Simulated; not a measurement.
# The cost of calculations on WAuN2

The system is a crystal of composition WAuN2. A run at the r²SCAN level (8 atoms, 12×12×4 k mesh) took 41 s, on 1 thread of an Intel Xeon Platinum 8259CL (Cascade Lake).

Starting cell: 8 atoms, space group P-3m1, edges of 2.979, 2.979 and 12.927 Å, angles of 90°, 90° and 120°, 12.42 Å³ per atom. Relaxation of cell and atoms, computed with an electronic-structure code. Settings: plane waves to 420 eV with PAW; a 5×5×1 k mesh; no spin polarisation. PBE took 15 s on 1 thread of an Intel Xeon Platinum 8259CL (Cascade Lake). Result: relaxed volume 12.22 Å³/atom, no gap.

Another cell: 8 atoms, space group P-3m1, edges of 2.947, 2.947 and 13.171 Å, angles of 90°, 90° and 120°, 12.38 Å³ per atom. Single point with forces and stress, run with an electronic-structure code. Settings: plane waves to 500 eV with PAW; a 12×12×4 k mesh; no spin polarisation. r²SCAN took 41 s on 1 thread of an Intel Xeon Platinum 8259CL (Cascade Lake). Result: no gap, pressure −4.7 GPa, largest force 0.211 eV/Å.

The r²SCAN run was launched with `dft run input.yaml --threads 1 --pin off --max-ram 2560MiB --backend cpu --events-out ev --progress --plain --runs-dir out`.

Times are wall-clock times, each measured once on a shared host, where other jobs can slow it. The program was a development build of December 2026, and later builds may differ in speed. The 5×5×1 mesh is coarse, and a denser one would cost more. The results hold for the settings shown, and need not be converged.
